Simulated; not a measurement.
# Timings for CH3GeTe: r²SCAN and PBE0

CH3GeTe (SMILES [CH3][Ge]#[Te+]) has 6 atoms, and is taken here with a charge of +1 and with spin multiplicity 3, which need not be its ground state. A run at the PBE0/def2-TZVPD level (177 basis functions) finished in 3.5 min, on 2 threads of an Arm Neoverse V1. Every run below took under five minutes.

Neighbour distances: Ge–Te 2.32 Å, Ge–C 1.96 Å, C–H 1.11 Å. Single point, run with an electronic-structure code. Settings: def2-TZVPD (177 functions); unrestricted; core potential. PBE0 took 3.5 min on 2 threads of an Arm Neoverse V1. Result: energy −2384.30825 hartree.

Another geometry was used too. Neighbour distances: Ge–Te 2.38 Å, Ge–C 2.00 Å, C–H 1.10 Å. Single point, run with an electronic-structure code. Settings: def2-SVP (87 functions); unrestricted; no search from other starts; core potential. r²SCAN-D4 took 56 s on 2 threads of an Arm Neoverse V1. Result: energy −2384.36791 hartree.

The PBE0/def2-TZVPD run was launched with `dft run input.yaml --threads 2 --pin off --max-ram 4350MiB --events-out events.jsonl --progress --plain --runs-dir runs`.

Times are wall-clock times, each measured once on a shared host, where other jobs can slow it. The times of the program are those of a development build of December 2026. Unless noted, its times include a search for a lower state from other starts. Results belong to these settings; their convergence is not shown here.
